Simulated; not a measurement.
# How long does r²SCAN take for FeNi2?

The system is a crystal of composition FeNi2. A run at the r²SCAN level (6 atoms, 10×10×10 k mesh) took 26 s, on 1 thread of an Intel Xeon at 2.8 GHz (Skylake/Cascade Lake). Every run below took under a minute.

Cell: 6 atoms, space group Fd-3m, edges of 4.632 Å, angles of 60°, 11.71 Å³ per atom. Single points with forces and stress, run with an electronic-structure code. Settings: a 10×10×10 k mesh; no spin polarisation. Hardware for each run: 1 thread of an Intel Xeon at 2.8 GHz (Skylake/Cascade Lake).
- PBE (plane waves to 420 eV with PAW): 9.1 s; no gap, pressure −9.2 GPa
- r²SCAN (plane waves to 500 eV with PAW): 26 s; no gap, pressure −17.1 GPa

No ratio is drawn from the two times, since the runs differ in settings.

Starting cell: 6 atoms, space group Fd-3m, edges of 4.485 Å, angles of 60°, 10.63 Å³ per atom. Relaxation of cell and atoms, run with an electronic-structure code. Settings: plane waves to 500 eV with PAW; a 5×5×5 k mesh; no spin polarisation. r²SCAN took 41 s on 1 thread of an Arm Neoverse V1. Result: relaxed volume 10.74 Å³/atom, no gap.

The r²SCAN (single point) run was launched with `dft run input.yaml --threads 1 --pin off --max-ram 2560MiB --backend cpu --events-out ev --progress --plain --runs-dir out`.

Times are wall-clock times, each measured once on a shared host, where other jobs can slow it. The program was a development build of December 2026, and later builds may differ in speed. The results hold for the settings shown, and need not be converged.
